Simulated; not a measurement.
# How long does PBE0 take for C13H22?

C13H22 (SMILES C#CCCCCCCCCCC=C) has 35 atoms, and is taken here as neutral and with spin multiplicity 3, which need not be its ground state. A run at the PBE0-D4/def2-SVP level (292 basis functions) took 41 s, on 4 threads of an Arm Neoverse V2. Every run below took under a minute.

Neighbour distances: C–C 1.22 to 1.55 Å, C–H 1.08 to 1.12 Å. Single points, run with an electronic-structure code. Settings: def2-SVP (292 functions); unrestricted; no search from other starts. Each run used 4 threads of an Arm Neoverse V2.

| Method | Energy (hartree) | Wall time | Notes |
| --- | --- | --- | --- |
| PBE-D4 | −507.33562 | 14 s | started from an earlier run |
| PBE0-D4 | −507.43085 | 41 s |  |

No cost ratio is given, since the runs differ in settings.

The PBE0-D4 run was launched with `dft run in.yaml --threads 4 --pin off --events-out ev --progress --plain --max-ram 6963MiB`.

Each time is the wall time of a single run on a host shared with other jobs, which makes it rough. The program was a development build of December 2026, and later builds may differ in speed. The results hold for the settings shown, and need not be converged.
